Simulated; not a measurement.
# How long does r²SCAN take for LaAs?

The system is a crystal of composition LaAs. A relaxation of cell and atoms at the r²SCAN+rVV10 level (8 atoms, 6×6×2 k mesh) finished in 4.7 min, on 4 threads of an Intel Xeon at 2.7 GHz. Every run below took under five minutes.

Starting cell: 8 atoms, space group P6_3mc, edges of 4.975, 4.975 and 12.048 Å, angles of 90°, 90° and 120°, 32.28 Å³ per atom. Relaxation of cell and atoms, run with an electronic-structure code. Settings: plane waves to 500 eV with PAW; a 6×6×2 k mesh; no spin polarisation. r²SCAN+rVV10 took 4.7 min on 4 threads of an Intel Xeon at 2.7 GHz. Result: relaxed volume 34.10 Å³/atom, gap 0.73 eV.

Starting cell: 8 atoms, space group P6_3mc, edges of 5.165, 5.165 and 16.868 Å, angles of 90°, 90° and 120°, 48.71 Å³ per atom. Relaxation of cell and atoms, run with an electronic-structure code. Further output: fields on a grid. Settings: plane waves to 420 eV with PAW; a 6×6×2 k mesh; no spin polarisation. PBEsol took 4.1 min on 4 threads of an Intel Xeon at 2.7 GHz. Result: relaxed volume 32.28 Å³/atom, gap 0.64 eV.

The r²SCAN+rVV10 run was launched with `dft run input.yaml --threads 4 --pin off --max-ram 4608MiB --backend cpu --events-out ev --progress --plain --runs-dir out`.

Times are wall-clock times, each measured once on a shared host, where other jobs can slow it. The times of the program are those of a development build of December 2026. Gaps are read on the k mesh, which can miss the band edges. Results belong to these settings; their convergence is not shown here.
